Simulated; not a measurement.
# How long does CCSD(T) take for Si2NH3?

Si2NH3 (SMILES [SiH]N=[SiH2]) has 6 atoms, and is taken here as neutral and with spin multiplicity 1. A run at the CCSD(T)/def2-TZVPP level (157 basis functions) needed 62 s, on 1 thread of an AMD EPYC (Zen 3). Every run below took under five minutes.

Neighbour distances: Si–N 1.61 to 1.71 Å, Si–H 1.46 to 1.50 Å. Single points, computed with an electronic-structure code. Hardware for each run: 1 thread of an AMD EPYC (Zen 3).
- r²SCAN-D4 (def2-SVP, 65 functions; no search from other starts): 4.2 s; energy −635.16894 hartree
- HF (STO-3G, 26 functions): 0.87 s; energy −626.57059 hartree

No ratio is drawn from the two times, since the runs differ in settings.

Another geometry was used too. Neighbour distances: Si–N 1.60 to 1.69 Å, Si–H 1.48 to 1.54 Å. Single point, run with an electronic-structure code. Settings: def2-TZVPP (157 functions). CCSD(T) (11 frozen orbitals) took 62 s on 1 thread of an AMD EPYC (Zen 3). Result: energy −634.52493 hartree, correlation energy −0.47828 hartree.

The CCSD(T)/def2-TZVPP run was launched with `dft run input.yaml --threads 1 --pin off --max-ram 2610MiB --events-out events.jsonl --progress --plain --runs-dir runs`.

Times are wall-clock times, each measured once on a host shared with other jobs, which makes it rough. The program was a development build of December 2026, and later builds may differ in speed. Unless noted, its times include a search for a lower state from other starts. Results belong to these settings; their convergence is not shown here.
